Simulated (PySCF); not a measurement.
C9H12: results and run times by method

C9H12 (SMILES C#CC1CCCC(=C)C1) has 21 atoms, and is taken here as neutral and with spin multiplicity 1. An NMR calculation at the PBE0/pcSseg-1 level (213 basis functions) needed 51 s in PySCF, on 1 thread of an Arm Neoverse V1. Every run below took under a minute.

Neighbour distances: C–C 1.20 to 1.54 Å, C–H 1.05 to 1.10 Å. NMR calculations, run with PySCF 2.14.0 (with in-house routines). Settings: pcSseg-1 (213 functions); density fitting. Each one ran with 1 thread of an Arm Neoverse V1.

Method  Mean C shielding (ppm)  Mean H shielding (ppm)  HOMO–LUMO gap (eV)  Wall time  Notes
B97-2   118.7                   29.19                   7.16                49 s       continuum solvent, chloroform
PBE0    118.1                   29.15                   7.39                51 s

No cost ratio is given, since the runs differ in settings.

Times are wall-clock times, each measured once on a host shared with other jobs, which makes it rough. Results belong to these settings; their convergence is not shown here.
